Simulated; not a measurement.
# Timings for C2H3FOSi: LDA, CCSD(T) and more

C2H3FOSi (SMILES C#C[SiH](O)F) has 8 atoms, and is taken here as neutral and with spin multiplicity 1. A run at the CCSD(T)/def2-TZVPP level (208 basis functions) took 2.1 min, on 2 threads of an Arm Neoverse V1.

Neighbour distances include: Si–F 1.59 Å, Si–O 1.62 Å, Si–C 1.82 Å, C–C 1.21 Å. Single points, run with an electronic-structure code. Hardware for each run: 2 threads of an Arm Neoverse V1.

| Method | Basis | Energy (hartree) | Correlation energy (hartree) | HOMO–LUMO gap (eV) | Dipole (D) | Wall time | Notes |
| --- | --- | --- | --- | --- | --- | --- | --- |
| LDA | def2-TZVPP (208 functions) | −539.70287 | – | 5.91 | – | 1.6 s |  |
| BLYP-D4 | def2-TZVPP (208 functions) | −542.72475 | – | 5.92 | – | 2.8 s |  |
| B97M-V | def2-TZVPP (208 functions) | −542.62802 | – | 6.47 | – | 11 s |  |
| r²SCAN-D4 | def2-TZVPP (208 functions) | −542.60970 | – | 6.48 | 2.25 | 6.5 s | also forces |
| BHLYP-D4 | def2-TZVPP (208 functions) | −542.65120 | – | 10.27 | – | 3.7 s |  |
| HSE06-D4 | def2-TZVPP (208 functions) | −542.34666 | – | 7.40 | – | 3.9 s |  |
| PBE0-D4 | def2-TZVPP (208 functions) | −542.36515 | – | 8.18 | – | 3.4 s |  |
| B2PLYP | def2-TZVPP (208 functions) | −542.47954 | – | – | – | 6.5 s | 9 frozen orbitals |
| MP2 | def2-QZVPP (388 functions) | −541.91248 | −0.97448 | – | – | 23 s | 9 frozen orbitals |
| RPA@PBE | def2-TZVPP (208 functions) | −542.26466 | −1.40543 | – | – | 6.0 s | 9 frozen orbitals |
| CCSD(T) | def2-TZVPP (208 functions) | −541.87248 | −0.95562 | – | – | 2.1 min | 9 frozen orbitals |

At the same numerical settings on the same kind of machine, B2PLYP/def2-TZVPP took about 4.2 times as long as LDA/def2-TZVPP, RPA@PBE/def2-TZVPP about 3.9 times and CCSD(T)/def2-TZVPP about 79 times. No ratio to LDA/def2-TZVPP is drawn for r²SCAN-D4/def2-TZVPP or MP2/def2-QZVPP, since the runs differ in settings.

The CCSD(T)/def2-TZVPP run was launched with `dft run in.yaml --threads 2 --pin off --events-out ev --progress --plain --max-ram 4352MiB`.

Times are wall-clock times, each measured once on a host shared with other jobs, which makes it rough. The program was a development build of December 2026, and later builds may differ in speed. Unless noted, its times include a search for a lower state from other starts. The results hold for the settings shown, and need not be converged.
